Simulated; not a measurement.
# What PBE and CCSD(T) cost for BSiNH3

BSiNH3 has 6 atoms, and is taken here as neutral and with spin multiplicity 2. A run at the CCSD(T)/def2-TZVPP level (146 basis functions) needed 44 s, on 2 threads of an Arm Neoverse V1. Every run below took under a minute.

Neighbour distances include: Si–N 1.75 Å, B–N 1.40 Å, Si–H 1.54 Å, N–H 1.01 Å. Single points, run with an electronic-structure code. Settings: def2-TZVPP (146 functions); unrestricted. Each run used 2 threads of an Arm Neoverse V1.

| Method | Energy (hartree) | Correlation energy (hartree) | Wall time | Notes |
| --- | --- | --- | --- | --- |
| PBE-D4 | −370.60391 | – | 3.1 s |  |
| r²SCAN-D4 | −370.78427 | – | 12 s |  |
| B3LYP-D4 | −370.89852 | – | 3.5 s |  |
| PBE0-D4 | −370.63929 | – | 3.7 s |  |
| ωB97M-V | −370.80665 | – | 9.0 s |  |
| CCSD(T) | −370.23661 | −0.43409 | 44 s | 7 frozen orbitals |

No ratio to PBE-D4 is drawn for the higher levels, because of different settings or searches for a lower state. ⟨S²⟩ of the unrestricted determinant reaches 0.91, against 0.75 for a pure spin state. The T1 diagnostic reaches 0.045, so coupled cluster is less dependable here than usual.

The CCSD(T) run was launched with `dft run in.yaml --threads 2 --pin off --events-out ev --progress --plain --max-ram 4352MiB`.

Each time is the wall time of a single run on a host shared with other jobs, which makes it rough. The times of the program are those of a development build of December 2026. Unless noted, its times include a search for a lower state from other starts. The results hold for the settings shown, and need not be converged.
